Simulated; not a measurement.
# The cost of calculations on C2H5NO2

C2H5NO2 has 10 atoms, and is taken here with a charge of +1 and with spin multiplicity 2. A run at the B2PLYP/def2-SVPD level (146 basis functions) needed 5.0 s, on 4 threads of an Arm Neoverse V2. Every run below took under five minutes.

Neighbour distances: C–O 1.39 Å, C–N 1.26 to 1.44 Å, O–H 0.96 Å, C–H 1.09 to 1.10 Å. Single point with forces, computed with an electronic-structure code. Settings: aug-pcseg-2 (345 functions); unrestricted. B3LYP took 2.2 min on 4 threads of an Arm Neoverse V2. Result: energy −284.13477 hartree.

Another geometry was used too. Neighbour distances: C–O 1.34 to 1.39 Å, C–N 1.28 to 1.47 Å, O–H 1.01 to 1.04 Å, C–H 1.02 to 1.12 Å. The geometry need not be a minimum. Single point, computed with an electronic-structure code. Settings: def2-SVPD (146 functions); unrestricted. B2PLYP (5 frozen orbitals) took 5.0 s on 4 threads of an Arm Neoverse V2. Result: energy −283.55630 hartree.

The B2PLYP/def2-SVPD run was launched with `dft run in.yaml --threads 4 --pin off --events-out ev --progress --plain --max-ram 10444MiB`.

Times are wall-clock times, each measured once on a host shared with other jobs, which makes it rough. The program was a development build of December 2026, and later builds may differ in speed. Unless noted, its times include a search for a lower state from other starts. Results belong to these settings; their convergence is not shown here.
